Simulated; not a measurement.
# C3H8CdO2: results and run times by method

C3H8CdO2 (SMILES CC(C)[O][Cd][OH]) has 14 atoms, and is taken here as neutral and with spin multiplicity 1. A run at the CCSD(T)/def2-TZVPP level (323 basis functions) needed 14 s, on one NVIDIA H100 GPU and 2 threads of an AMD EPYC 7R13 (Zen 3). Every run below took under a minute.

Neighbour distances include: Cd–O 1.96 Å, C–O 1.40 Å, C–C 1.52 Å, O–H 0.96 Å. Single points, computed with an electronic-structure code. Settings: core potential. Each run used one NVIDIA H100 GPU and 2 threads of an AMD EPYC 7R13 (Zen 3).

| Method | Basis | Energy (hartree) | Correlation energy (hartree) | HOMO–LUMO gap (eV) | Dipole (D) | Wall time | Notes |
| --- | --- | --- | --- | --- | --- | --- | --- |
| LDA | def2-TZVPP (323 functions) | −434.97801 | – | 3.53 | – | 2.3 s |  |
| BLYP-D4 | def2-TZVPP (323 functions) | −437.35723 | – | 3.54 | – | 3.0 s |  |
| B97M-V | def2-TZVPP (323 functions) | −437.41882 | – | 4.05 | – | 4.7 s |  |
| r²SCAN-D4 | def2-TZVPP (323 functions) | −437.38042 | – | 4.11 | 1.79 | 4.1 s | also forces |
| BHLYP-D4 | def2-TZVPP (323 functions) | −437.22831 | – | 8.14 | – | 3.9 s |  |
| HSE06-D4 | def2-TZVPP (323 functions) | −437.14187 | – | 5.17 | – | 4.1 s |  |
| PBE0-D4 | def2-TZVPP (323 functions) | −437.15765 | – | 5.94 | – | 3.6 s |  |
| PBE-QIDH | def2-TZVPP (323 functions) | −437.06948 | – | – | – | 2.8 s | 5 frozen orbitals |
| MP2 | def2-QZVPP (613 functions) | −436.86207 | −1.88920 | – | – | 6.0 s | 5 frozen orbitals |
| RPA@PBE | def2-TZVPP (323 functions) | −437.44402 | −2.57479 | – | – | 3.4 s | 5 frozen orbitals |
| CCSD(T) | def2-TZVPP (323 functions) | −436.74846 | −1.79337 | – | – | 14 s | 5 frozen orbitals |

No ratio to LDA/def2-TZVPP is drawn for the higher levels, because of different settings or a GPU on a shared host.

The CCSD(T)/def2-TZVPP run was launched with `dft run in.yaml --threads 2 --pin off --events-out ev --progress --plain --max-ram 20480MiB --backend cuda --devices 0, --max-vram 18GiB`.

Times are wall-clock times, each measured once on a host shared with other jobs, which makes it rough. Other jobs may have used the GPU too. The program was a development build of December 2026, and later builds may differ in speed. Unless noted, its times include a search for a lower state from other starts. The results hold for the settings shown, and need not be converged.
